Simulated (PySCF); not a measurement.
# What BHandHLYP and PBE0 cost for C4H4B2ClF3

C4H4B2ClF3 (SMILES BC1(B(F)F)CC1=C(F)Cl) has 14 atoms, and is taken here as neutral and with spin multiplicity 1. An NMR calculation at the PBE0/pcSseg-1 level (197 basis functions) finished in 30 s in PySCF, on 1 thread of an Intel Xeon Platinum 8488C (Sapphire Rapids).

Neighbour distances include: C–Cl 1.72 Å, C–F 1.34 Å, B–F 1.31 to 1.32 Å, C–C 1.31 to 1.56 Å. NMR calculations, computed with PySCF 2.14.0 (with in-house routines). Settings: density fitting. Hardware for each run: 1 thread of an Intel Xeon Platinum 8488C (Sapphire Rapids).
- BHandHLYP (pcSseg-0, 102 functions; also field gradients): 13 s; mean C shielding 111.9 ppm, mean H shielding 28.07 ppm, HOMO–LUMO gap 8.14 eV
- PBE0 (pcSseg-1, 197 functions): 30 s; mean C shielding 108.3 ppm, mean H shielding 26.92 ppm, HOMO–LUMO gap 5.79 eV

No ratio is drawn from the two times, since the runs differ in settings.

Times are wall-clock times, each measured once on a host shared with other jobs, which makes it rough. Results belong to these settings; their convergence is not shown here.
